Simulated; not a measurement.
# How long does r²SCAN take for C2HF2O?

C2HF2O (SMILES F[C-]1OC1F) has 6 atoms, and is taken here with a charge of −1 and with spin multiplicity 1. A run at the r²SCAN-D4/def2-SVPD level (117 basis functions) needed 1.6 s, on 2 threads of an Arm Neoverse V1.

Neighbour distances: C–F 1.40 to 1.49 Å, C–O 1.36 to 1.46 Å, C–C 1.47 Å, C–H 1.09 Å. Single points, run with an electronic-structure code. Each run used 2 threads of an Arm Neoverse V1.
- r²SCAN-D4 (def2-SVPD, 117 functions; no search from other starts): 1.6 s; energy −351.25230 hartree
- HF (STO-3G, 26 functions): 0.10 s; energy −345.06389 hartree

No ratio is drawn from the two times, since the runs differ in settings.

The r²SCAN-D4/def2-SVPD run was launched with `dft run input.yaml --threads 2 --pin off --max-ram 4350MiB --events-out events.jsonl --progress --plain --runs-dir runs`.

Times are wall-clock times, each measured once on a host shared with other jobs, which makes it rough. The program was a development build of December 2026, and later builds may differ in speed. Unless noted, its times include a search for a lower state from other starts. Results belong to these settings; their convergence is not shown here.
